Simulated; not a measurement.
# CH5AlClFSi at 8 levels of theory: results, times and hardware

CH5AlClFSi has 10 atoms, and is taken here as neutral and with spin multiplicity 1. A run at the CCSD(T)/def2-TZVPP level (258 basis functions) needed 2.5 min, on 4 threads of an Arm Neoverse V1. Every run below took under five minutes.

Neighbour distances include: Al–Cl 2.42 Å, Si–F 1.60 Å, C–Cl 1.86 Å, Si–C 1.84 Å. Single points, computed with an electronic-structure code. Each one ran with 4 threads of an Arm Neoverse V1.

| Method | Basis | Energy (hartree) | Correlation energy (hartree) | HOMO–LUMO gap (eV) | Dipole (D) | Wall time | Notes |
| --- | --- | --- | --- | --- | --- | --- | --- |
| PBE-D4 | def2-TZVPP (258 functions) | −1132.60035 | – | 4.87 | 0.94 | 2.8 s | also forces |
| r²SCAN-D4 | def2-TZVPP (258 functions) | −1133.07838 | – | 5.41 | 1.02 | 5.5 s | also forces |
| PBE0-D4 | def2-TZVPP (258 functions) | −1132.69681 | – | 7.09 | – | 3.7 s |  |
| ωB97M-V | def2-TZVPP (258 functions) | −1133.11662 | – | 10.99 | 1.08 | 13 s | also forces |
| ωB97X-V | def2-TZVPP (258 functions) | −1133.02866 | – | 11.43 | – | 8.5 s |  |
| B2PLYP | def2-TZVPP (258 functions) | −1132.76736 | – | – | – | 6.5 s | 17 frozen orbitals |
| MP2 | def2-QZVPP (474 functions) | −1131.63988 | −0.88519 | – | – | 23 s | 17 frozen orbitals |
| CCSD(T) | def2-TZVPP (258 functions) | −1131.61752 | −0.89877 | – | – | 2.5 min | 17 frozen orbitals |

At the same numerical settings on the same kind of machine, r²SCAN-D4/def2-TZVPP took about 2.0 times as long as PBE-D4/def2-TZVPP, and ωB97M-V/def2-TZVPP about 4.7 times. No ratio to PBE-D4/def2-TZVPP is drawn for the other higher levels, since the runs differ in settings.

The CCSD(T)/def2-TZVPP run was launched with `dft run in.yaml --threads 4 --pin off --events-out ev --progress --plain --max-ram 10444MiB`.

Times are wall-clock times, each measured once on a host shared with other jobs, which makes it rough. The times of the program are those of a development build of December 2026. Unless noted, its times include a search for a lower state from other starts. The results hold for the settings shown, and need not be converged.
